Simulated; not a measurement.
# Ga8BiAs7: results and run times by method

The system is a periodic cell of composition Ga8BiAs7. A run at the r²SCAN level (64 atoms, 1×1×1 shifted k mesh) needed 5.1 s, on one NVIDIA GB200 GPU and 8 threads of an Arm Neoverse V2. Every run below took under ten seconds.

Cell: 64 atoms, space group Cm, edges of 11.481 Å, angles of 90°, 23.64 Å³ per atom. Single point with forces, populations and analysis of states, run with an electronic-structure code. Settings: plane waves to 500 eV with PAW; a 1×1×1 shifted k mesh; no spin polarisation; symmetry off. r²SCAN took 5.1 s on one NVIDIA GB200 GPU and 8 threads of an Arm Neoverse V2. Result: gap 1.36 eV, largest force 0.046 eV/Å.

Starting cell: 64 atoms, space group P1, edges of 11.483 Å, angles of 90°, 23.66 Å³ per atom. Relaxation of the atoms and part of the cell, computed with an electronic-structure code. Further output: populations. Settings: plane waves to 420 eV with PAW; a 1×1×1 shifted k mesh; no spin polarisation; symmetry off. PBEsol took 6.4 s on one NVIDIA GB200 GPU and 8 threads of an Arm Neoverse V2. Result: relaxed volume 23.64 Å³/atom, gap 0.93 eV.

The r²SCAN run was launched with `dft run in.yaml --threads 8 --pin off --max-ram 118750MiB --runs-dir r --events-out ev --progress --plain --backend cuda --devices 0, --max-vram 170GiB`.

Times are wall-clock times, each measured once on a shared host, where other jobs can slow it. Other jobs may have used the GPU too. The program was a development build of December 2026, and later builds may differ in speed. Gaps are read on the k mesh, which can miss the band edges. The results hold for the settings shown, and need not be converged.
